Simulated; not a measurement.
# What r²SCAN and HSE06 cost for CsCuBr3

The system is a crystal of composition CsCuBr3. A run at the HSE06 level (20 atoms, 4×4×2 k mesh) took 20 min, on 6 threads of an AMD EPYC 9R45 (Zen 5).

Cell: 20 atoms, space group C222_1, edges of 7.483, 7.483 and 12.696 Å, angles of 90°, 90° and 118.1°, 31.34 Å³ per atom. Single points with forces, stress, DOS, Bader charges, populations and fields on a grid, run with an electronic-structure code. Settings: no spin polarisation. Hardware for each run: 6 threads of an AMD EPYC 9R45 (Zen 5).
- r²SCAN (plane waves to 500 eV with PAW (an earlier set); 5×5×3 mesh; also bands on a path): 85 s; gap 0.36 eV, pressure 0.0 GPa, largest force 0.003 eV/Å
- HSE06 (plane waves to 420 eV with PAW (an earlier set); 4×4×2 mesh; also bands on a path): 20 min; gap 0.54 eV, pressure 0.4 GPa, largest force 0.158 eV/Å
- PBE0 (plane waves to 420 eV with PAW (an earlier set); 4×4×2 mesh): 5.2 min; gap 1.09 eV, pressure 0.3 GPa, largest force 0.197 eV/Å

No ratio to r²SCAN is drawn for HSE06 or PBE0, since the runs differ in settings.

Starting cell: 20 atoms, space group C222_1, edges of 7.450, 7.450 and 12.653 Å, angles of 90°, 90° and 118.1°, 30.98 Å³ per atom. Relaxation of cell and atoms, computed with an electronic-structure code. Settings: plane waves to 500 eV with PAW (an earlier set); a 5×5×3 k mesh; no spin polarisation. r²SCAN took 2.3 min on 6 threads of an AMD EPYC 9R45 (Zen 5). Result: relaxed volume 31.34 Å³/atom, gap 0.36 eV.

The HSE06 run was launched with `dft run input.yaml --threads 6 --pin off --max-ram 14336MiB --backend cpu --events-out ev --progress --plain --runs-dir out`.

Times are wall-clock times, each measured once on a host shared with other jobs, which makes it rough. The times of the program are those of a development build of December 2026. Gaps are read on the k mesh, which can miss the band edges. The results hold for the settings shown, and need not be converged.
